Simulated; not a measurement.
# Timings for C3H8O2: B2PLYP and PBE0

C3H8O2 has 13 atoms, and is taken here with a charge of −1 and with spin multiplicity 2. A run at the PBE0/def2-SVPD level (170 basis functions) took 3.3 s, on 2 threads of an Intel Xeon 6975P-C (Granite Rapids). Every run below took under ten seconds.

Neighbour distances: C–O 1.41 to 1.42 Å, C–C 1.52 to 1.53 Å, O–H 0.97 Å, C–H 1.10 to 1.12 Å. Single point, computed with an electronic-structure code. Settings: def2-SVPD (170 functions); unrestricted; no search from other starts. PBE0 took 3.3 s on 2 threads of an Intel Xeon 6975P-C (Granite Rapids). Result: energy −269.03916 hartree.

Another geometry was used too. Neighbour distances: C–O 1.41 to 1.42 Å, C–C 1.51 Å, O–H 0.96 Å, C–H 1.09 to 1.10 Å. Single point, computed with an electronic-structure code. Settings: 6-31G (61 functions); unrestricted. B2PLYP (5 frozen orbitals) took 7.5 s on 1 thread of an Arm Neoverse V1. Result: energy −268.94846 hartree.

The PBE0/def2-SVPD run was launched with `dft run input.yaml --threads 2 --pin off --max-ram 5220MiB --events-out events.jsonl --progress --plain --runs-dir runs`.

Times are wall-clock times, each measured once on a host shared with other jobs, which makes it rough. The times of the program are those of a development build of December 2026. Unless noted, its times include a search for a lower state from other starts. Results belong to these settings; their convergence is not shown here.
